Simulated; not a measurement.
# Timings for C3H5N: PBE, CCSD(T) and more

C3H5N has 9 atoms, and is taken here as neutral and with spin multiplicity 1. A run at the CCSD(T)/def2-TZVPP level (194 basis functions) finished in 54 s, on 2 threads of an Arm Neoverse V1.

Neighbour distances include: C–N 1.23 Å, C–C 1.27 to 1.31 Å, N–H 1.02 Å, C–H 1.09 Å. No bond of normal length joins C3H3N and H2, which come within 2.67 Å. Single points, computed with an electronic-structure code. Settings: def2-TZVPP (194 functions). Each one ran with 2 threads of an Arm Neoverse V1.

| Method | Energy (hartree) | Correlation energy (hartree) | HOMO–LUMO gap (eV) | Wall time | Notes |
| --- | --- | --- | --- | --- | --- |
| PBE-D4 | −171.80417 | – | – | 1.6 s |  |
| r²SCAN-D4 | −171.91530 | – | – | 3.1 s |  |
| B3LYP-D4 | −172.03652 | – | – | 2.2 s |  |
| PBE0-D4 | −171.80552 | – | 4.59 | 2.3 s |  |
| ωB97M-V | −171.93365 | – | – | 7.0 s |  |
| CCSD(T) | −171.64525 | −0.75327 | – | 54 s | 4 frozen orbitals |

At the same numerical settings on the same kind of machine, r²SCAN-D4 took about 1.9 times as long as PBE-D4, ωB97M-V about 4.2 times and CCSD(T) about 33 times.

The CCSD(T) run was launched with `dft run in.yaml --threads 2 --pin off --events-out ev --progress --plain --max-ram 4352MiB`.

Each time is the wall time of a single run on a shared host, where other jobs can slow it. The program was a development build of December 2026, and later builds may differ in speed. Unless noted, its times include a search for a lower state from other starts. The results hold for the settings shown, and need not be converged.
